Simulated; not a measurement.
# Timings for MgAl32N32: PBEsol and HSE06

The system is a supercell of composition MgAl32N32. A run at the HSE06 level (65 atoms, 1×1×1 shifted k mesh) needed 3.8 min, on 7 threads of an Arm Neoverse V2. Every run below took under five minutes.

Cell: 65 atoms, edges of 8.755 Å, angles of 90°, 10.33 Å³ per atom. Single point with forces, populations and analysis of states, run with an electronic-structure code. Settings: plane waves to 420 eV with PAW; a 1×1×1 shifted k mesh; spin-polarised; symmetry off. HSE06 took 3.8 min on 7 threads of an Arm Neoverse V2. Result: gap 0.55 eV, largest force 0.152 eV/Å, net moment 2.00 μB.

At one k point in this cell, the results of HSE06 may be off.

Starting cell: 65 atoms, edges of 8.755 Å, angles of 90°, 10.33 Å³ per atom. Its atoms' positions may differ from those above. Relaxation of the atoms, computed with an electronic-structure code. Further output: populations. Settings: plane waves to 420 eV with PAW; a 1×1×1 shifted k mesh; no spin polarisation; symmetry off. PBEsol took 58 s on 7 threads of an Arm Neoverse V2. Result: gap 0.33 eV.

The HSE06 run was launched with `dft run in.yaml --threads 7 --pin off --max-ram 13300MiB --runs-dir r --events-out ev --progress --plain`.

Times are wall-clock times, each measured once on a host shared with other jobs, which makes it rough. The program was a development build of December 2026, and later builds may differ in speed. With spin, its times can include a search for a lower state. Gaps lie between the cell's highest filled and lowest empty level on the k mesh. The 1×1×1 mesh is coarse, and a denser one would cost more. Some runs may not have reached the lowest state. The results hold for the settings shown, and need not be converged.
